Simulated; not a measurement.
# W5H12O21: results and run times by method

W5H12O21 has 38 atoms, and is taken here with a charge of +1 and with spin multiplicity 2. A run at the PBE0-D4/def2-TZVP level (923 basis functions) took 33 s, on one NVIDIA H100 GPU and 2 threads of an AMD EPYC 7R13 (Zen 3).

Neighbour distances: W–W 3.29 to 3.75 Å, W–O 1.72 to 2.49 Å, O–H 0.97 to 1.05 Å. Single points, run with an electronic-structure code. Settings: def2-TZVP (923 functions); unrestricted; no search from other starts; density fitting; core potential. Hardware for each run: one NVIDIA H100 GPU and 2 threads of an AMD EPYC 7R13 (Zen 3).
- PBE-D4 (started from an earlier run): 24 s; energy −1922.70656 hartree
- revPBE-D4 (started from an earlier run): 29 s; energy −1924.00676 hartree
- PBE0-D4: 33 s; energy −1922.20740 hartree

No ratio to PBE-D4 is drawn for PBE0-D4, since the runs differ in settings.

The PBE0-D4 run was launched with `dft run in.yaml --threads 2 --pin off --events-out ev --progress --plain --max-ram 32768MiB --backend cuda --devices 0, --max-vram 18GiB`.

Times are wall-clock times, each measured once on a host shared with other jobs, which makes it rough. Other jobs may have used the GPU too. The times of the program are those of a development build of December 2026. The results hold for the settings shown, and need not be converged.
